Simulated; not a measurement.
# How long does CCSD(T) take for C2H6BNOSi?

C2H6BNOSi (SMILES O[SiH2]NC1=CB1) has 12 atoms, and is taken here as neutral and with spin multiplicity 1. A run at the CCSD(T)/def2-TZVPP level (281 basis functions) needed 3.9 min, on 4 threads of an Arm Neoverse V2. Every run below took under five minutes.

Neighbour distances include: Si–O 1.64 Å, Si–N 1.74 Å, C–N 1.35 Å, C–C 1.36 Å. Single points, computed with an electronic-structure code. Each run used 4 threads of an Arm Neoverse V2.

| Method | Basis | Energy (hartree) | Correlation energy (hartree) | HOMO–LUMO gap (eV) | Dipole (D) | Wall time | Notes |
| --- | --- | --- | --- | --- | --- | --- | --- |
| PBE-D4 | def2-TZVPP (281 functions) | −523.83386 | – | 5.38 | 1.15 | 2.7 s | also forces |
| r²SCAN-D4 | def2-TZVPP (281 functions) | −524.11455 | – | 5.97 | 1.05 | 5.5 s | also forces |
| PBE0-D4 | def2-TZVPP (281 functions) | −523.87989 | – | 7.45 | – | 3.3 s |  |
| ωB97M-V | def2-TZVPP (281 functions) | −524.16319 | – | 11.29 | 0.95 | 12 s | also forces |
| ωB97X-V | def2-TZVPP (281 functions) | −524.15331 | – | 11.71 | – | 8.0 s |  |
| B2PLYP | def2-TZVPP (281 functions) | −523.96343 | – | – | – | 6.5 s | 10 frozen orbitals |
| MP2 | def2-QZVPP (535 functions) | −523.35523 | −1.03517 | – | – | 26 s | 10 frozen orbitals |
| CCSD(T) | def2-TZVPP (281 functions) | −523.34422 | −1.04435 | – | – | 3.9 min | 10 frozen orbitals |

With matching settings and hardware, r²SCAN-D4/def2-TZVPP took about 2.0 times as long as PBE-D4/def2-TZVPP, and ωB97M-V/def2-TZVPP about 4.4 times. No ratio to PBE-D4/def2-TZVPP is drawn for the other higher levels, since the runs differ in settings.

The CCSD(T)/def2-TZVPP run was launched with `dft run in.yaml --threads 4 --pin off --events-out ev --progress --plain --max-ram 10444MiB`.

Each time is the wall time of a single run on a shared host, where other jobs can slow it. The times of the program are those of a development build of December 2026. Unless noted, its times include a search for a lower state from other starts. Results belong to these settings; their convergence is not shown here.
